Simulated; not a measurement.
MgLa6WO12: results and run times by method

The system is a crystal of composition MgLa6WO12. A run at the r²SCAN level (20 atoms, 5×5×5 k mesh) took 19 min, on 2 threads of an Intel Xeon at 2.5 GHz (Skylake/Cascade Lake).

Cell: 20 atoms, space group R-3, edges of 6.908 Å, angles of 94.8°, 16.30 Å³ per atom. Single points with forces, stress, populations and field gradients, run with an electronic-structure code. Settings: a 5×5×5 k mesh; spin-polarised. Each one ran with 2 threads of an Intel Xeon at 2.5 GHz (Skylake/Cascade Lake).

Method  Basis        Gap (eV)  Pressure (GPa)  Largest force (eV/Å)  Net moment (μB)  Wall time  Notes
PBE     PAW, 420 eV  none      −1.2            0.587                 2.00             5.2 min    also fields on a grid
r²SCAN  PAW, 500 eV  none      −2.9            0.730                 2.00             19 min

No ratio is drawn from the two times, since the runs differ in settings. The forces show that the atoms are well away from equilibrium.

The r²SCAN run was launched with:
    dft run input.yaml --threads 2 --pin off --max-ram 5120MiB --backend cpu --events-out ev --progress --plain --runs-dir out

Each time is the wall time of a single run on a shared host, where other jobs can slow it. The program was a development build of December 2026, and later builds may differ in speed. With spin, its times can include a search for a lower state. The results hold for the settings shown, and need not be converged.
